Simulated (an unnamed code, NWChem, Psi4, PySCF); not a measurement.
# How long does CCSD(T) take for C4H10S?

C4H10S (SMILES CCCCS) has 15 atoms, and is taken here as neutral and with spin multiplicity 1. A run at the CCSD(T)/def2-TZVPP level (306 basis functions) took 18 min in the unnamed code, on 4 threads of an Arm Neoverse V1.

Neighbour distances: C–S 1.81 Å, C–C 1.52 Å, S–H 1.34 Å, C–H 1.09 to 1.10 Å. Single points, run with the unnamed code. Hardware for each run: 4 threads of an Arm Neoverse V1.

| Method | Basis | Energy (hartree) | Correlation energy (hartree) | HOMO–LUMO gap (eV) | Dipole (D) | Wall time | Notes |
| --- | --- | --- | --- | --- | --- | --- | --- |
| BLYP-D4 | def2-TZVPP (306 functions) | −556.62922 | – | 4.99 | – | 3.1 s |  |
| revPBE-D4 | def2-TZVPP (306 functions) | −556.62313 | – | 5.12 | – | 3.1 s |  |
| B97M-V | def2-TZVPP (306 functions) | −556.61608 | – | 5.64 | – | 15 s |  |
| r²SCAN-D4 | def2-TZVPP (306 functions) | −556.58460 | – | 5.74 | 1.83 | 7.5 s | also forces |
| HSE06-D4 | def2-TZVPP (306 functions) | −556.36620 | – | 6.47 | – | 5.0 s |  |
| PBE0-D4 | def2-TZVPP (306 functions) | −556.38471 | – | 7.25 | – | 4.6 s |  |
| ωB97X-V | def2-TZVPP (306 functions) | −556.61002 | – | 11.67 | – | 12 s |  |
| B2PLYP | def2-TZVPP (306 functions) | −556.42770 | – | – | – | 9.0 s | 9 frozen orbitals |
| MP2 | def2-QZVPP (598 functions) | −555.86424 | −0.94569 | – | – | 45 s | 9 frozen orbitals |
| RPA@PBE | def2-TZVPP (306 functions) | −556.35769 | −1.50828 | – | – | 8.5 s | 9 frozen orbitals |
| CCSD(T) | def2-TZVPP (306 functions) | −555.88782 | −0.98827 | – | – | 18 min | 9 frozen orbitals |

With matching settings and hardware, B2PLYP/def2-TZVPP took about 2.9 times as long as BLYP-D4/def2-TZVPP, RPA@PBE/def2-TZVPP about 2.7 times and CCSD(T)/def2-TZVPP about 350 times. No ratio to BLYP-D4/def2-TZVPP is drawn for r²SCAN-D4/def2-TZVPP or MP2/def2-QZVPP, since the runs differ in settings.

Neighbour distances: C–S 1.81 Å, C–C 1.52 Å, S–H 1.34 Å, C–H 1.09 to 1.10 Å. Single points, computed with Psi4 1.11. Settings: 6-31G* (94 functions).

| Method | Energy (hartree) | Correlation energy (hartree) | HOMO–LUMO gap (eV) | Dipole (D) | Hardware | Notes |
| --- | --- | --- | --- | --- | --- | --- |
| PBE | −556.20477 | – | 5.44 | 1.96 | 1 thread, Intel Xeon Platinum 8375C (Ice Lake) |  |
| r²SCAN | −556.47693 | – | 6.00 | 2.02 | 1 thread, Intel Xeon Platinum 8488C (Sapphire Rapids) | also forces |
| HF | −554.80286 | – | 14.40 | 1.95 | 1 thread, AMD EPYC 9R45 (Zen 5) | also forces |
| HSE06 | −556.30781 | – | 6.94 | 1.97 | 1 thread, Intel Xeon 6975P-C (Granite Rapids) | also forces |
| B2PLYP | −556.25147 | – | – | – | 1 thread, Intel Xeon Platinum 8259CL (Cascade Lake) | 9 frozen orbitals; density fitting for correlation |
| MP2 | −555.44421 | −0.64135 | – | – | 1 thread, AMD EPYC 9R45 (Zen 5) | 9 frozen orbitals |
| MP3 | −555.50080 | −0.69795 | – | – | 1 thread, AMD EPYC 7R43 (Zen 3) | 9 frozen orbitals |
| CCSD(T) | −555.53276 | −0.72990 | – | – | 1 thread, AMD EPYC 9R14 (Zen 4) | 9 frozen orbitals |

No ratio to PBE is drawn for the higher levels, since the runs differ in hardware and settings. MP2 gives 88 % of the correlation energy of CCSD(T).

The geometry is the same as just above. Single points, computed with NWChem 7.3.0. Settings: 6-31G* (94 functions).

| Method | Energy (hartree) | Correlation energy (hartree) | HOMO–LUMO gap (eV) | Dipole (D) | Hardware | Notes |
| --- | --- | --- | --- | --- | --- | --- |
| PBE | −556.20477 | – | – | 1.96 | 1 thread, Intel Xeon Platinum 8488C (Sapphire Rapids) | also forces |
| r²SCAN | −556.47696 | – | 6.00 | 2.02 | 1 thread, AMD EPYC 9R45 (Zen 5) | also forces |
| HF | −554.80286 | – | 14.40 | 1.95 | 1 thread, Intel Xeon Platinum 8375C (Ice Lake) | also forces |
| PBE0 | −556.27831 | – | 7.74 | 1.97 | 1 thread, AMD EPYC 9R45 (Zen 5) | also forces |
| B2PLYP | −556.25155 | – | – | – | 1 thread, Intel Xeon Platinum 8259CL (Cascade Lake) | 9 frozen orbitals |
| MP2 | −555.44421 | −0.64135 | – | – | 1 thread, Intel Xeon Platinum 8375C (Ice Lake) | 9 frozen orbitals; also forces |
| CCSD(T) | −555.53276 | −0.72990 | – | – | 1 thread, Intel Xeon Platinum 8488C (Sapphire Rapids) | 9 frozen orbitals |

MP2 gives 88 % of the correlation energy of CCSD(T).

The geometry is the same as just above. Single points, computed with PySCF 2.14.0. Settings: 6-31G* (94 functions). Hardware for each run: 1 thread of an Arm Neoverse V2.

| Method | Energy (hartree) | Correlation energy (hartree) | HOMO–LUMO gap (eV) | Dipole (D) | Notes |
| --- | --- | --- | --- | --- | --- |
| PBE | −556.20477 | – | 5.44 | 1.96 |  |
| r²SCAN | −556.47691 | – | 6.00 | 2.02 |  |
| B3LYP | −556.63495 | – | 7.22 | 1.91 |  |
| CCSD(T) | −555.53276 | −0.72990 | – | – | 9 frozen orbitals |

The CCSD(T)/def2-TZVPP run was launched with `dft run in.yaml --threads 4 --pin off --events-out ev --progress --plain --max-ram 10444MiB`.

Each time is the wall time of a single run on a host shared with other jobs, which makes it rough. The unnamed code was a development build of December 2026, and later builds may differ in speed. Unless noted, its times include a search for a lower state from other starts. The results hold for the settings shown, and need not be converged.
